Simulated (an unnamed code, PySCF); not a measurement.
# What LDA and CCSD(T) cost for SiH2O2Br2

SiH2O2Br2 (SMILES O[Si](O)(Br)Br) has 7 atoms, and is taken here as neutral and with spin multiplicity 1. A run at the CCSD(T)/def2-TZVPP level (228 basis functions) needed 3.2 min in the unnamed code, on 4 threads of an Arm Neoverse V2.

Neighbour distances: Si–Br 2.19 to 2.21 Å, Si–O 1.62 Å, O–H 0.96 Å. Single points, run with the unnamed code. Each one ran with 4 threads of an Arm Neoverse V2.

| Method | Basis | Energy (hartree) | Correlation energy (hartree) | HOMO–LUMO gap (eV) | Dipole (D) | Wall time | Notes |
| --- | --- | --- | --- | --- | --- | --- | --- |
| LDA | def2-TZVPP (228 functions) | −5580.40950 | – | 5.89 | – | 1.2 s |  |
| revPBE-D4 | def2-TZVPP (228 functions) | −5589.20660 | – | 6.03 | – | 1.9 s |  |
| B97M-V | def2-TZVPP (228 functions) | −5588.70321 | – | 6.84 | – | 9.0 s |  |
| r²SCAN-D4 | def2-TZVPP (228 functions) | −5589.62685 | – | 6.75 | 1.93 | 4.7 s | also forces |
| HSE06-D4 | def2-TZVPP (228 functions) | −5588.87599 | – | 7.46 | – | 3.6 s |  |
| PBE0-D4 | def2-TZVPP (228 functions) | −5588.88019 | – | 8.24 | – | 3.2 s |  |
| ωB97M-V | def2-TZVPP (228 functions) | −5589.40729 | – | – | – | 8.0 s |  |
| PBE-QIDH | def2-TZVPP (228 functions) | −5588.15699 | – | – | – | 5.5 s | 25 frozen orbitals |
| MP2 | def2-QZVPP (422 functions) | −5586.90020 | −1.82762 | – | – | 18 s | 25 frozen orbitals |
| RPA@PBE | def2-TZVPP (228 functions) | −5586.59535 | −1.70747 | – | – | 4.0 s | 25 frozen orbitals |
| CCSD(T) | def2-TZVPP (228 functions) | −5586.15204 | −1.19493 | – | – | 3.2 min | 25 frozen orbitals |

With matching settings and hardware, PBE-QIDH/def2-TZVPP took about 4.6 times as long as LDA/def2-TZVPP, RPA@PBE/def2-TZVPP about 3.3 times and CCSD(T)/def2-TZVPP about 160 times. No ratio to LDA/def2-TZVPP is drawn for r²SCAN-D4/def2-TZVPP or MP2/def2-QZVPP, since the runs differ in settings.

The geometry is the same as above. Single points with forces, run with PySCF 2.14.0. Each one ran with 1 thread of an Intel Xeon at 2.5 GHz (Skylake/Cascade Lake).

| Method | Basis | Energy (hartree) | Correlation energy (hartree) | HOMO–LUMO gap (eV) | Dipole (D) | Notes |
| --- | --- | --- | --- | --- | --- | --- |
| BP86 | 6-31G** (120 functions) | −5589.58027 | – | 5.95 | 2.23 |  |
| HF | def2-SVP (120 functions) | −5584.01253 | – | 15.26 | 2.23 |  |
| PBE0 | def2-SVP (120 functions) | −5587.94047 | – | 8.45 | 2.12 |  |
| MP2 | aug-cc-pVDZ (163 functions) | −5585.59765 | −0.77504 | – | – | 25 frozen orbitals |

The CCSD(T)/def2-TZVPP run was launched with `dft run in.yaml --threads 4 --pin off --events-out ev --progress --plain --max-ram 10444MiB`.

Times are wall-clock times, each measured once on a host shared with other jobs, which makes it rough. The times of the unnamed code are those of a development build of December 2026. Unless noted, its times include a search for a lower state from other starts. Results belong to these settings; their convergence is not shown here.
